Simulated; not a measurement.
# Zn36SO35: results and run times by method

The system is a supercell of composition Zn36SO35 with a charge of +1 per cell. A run at the r²SCAN level (72 atoms, 2×2×2 shifted k mesh) finished in 7.1 min, on 8 threads of an Intel Xeon at 2.5 GHz (Skylake/Cascade Lake).

Cell: 72 atoms, edges of 9.840, 9.840 and 10.588 Å, angles of 90°, 90° and 120°, 12.33 Å³ per atom. Single points with forces, computed with an electronic-structure code. Settings: a 2×2×2 shifted k mesh; spin-polarised; total moment held. Each one ran with 8 threads of an Intel Xeon at 2.5 GHz (Skylake/Cascade Lake).
- PBE (plane waves to 420 eV with PAW (an earlier set); started from an earlier run; also populations, field gradients and analysis of states): 4.1 min; no gap, largest force 0.057 eV/Å, net moment 1.00 μB
- r²SCAN (plane waves to 500 eV with PAW (an earlier set)): 7.1 min; no gap, largest force 0.151 eV/Å, net moment 1.00 μB

No ratio is drawn from the two times, since the runs differ in settings.

The r²SCAN run was launched with `dft run input.yaml --threads 8 --pin off --max-ram 19783MiB --backend cpu --events-out ev --progress --plain --runs-dir out`.

Each time is the wall time of a single run on a host shared with other jobs, which makes it rough. The program was a development build of December 2026, and later builds may differ in speed. With spin, its times can include a search for a lower state. Results belong to these settings; their convergence is not shown here.
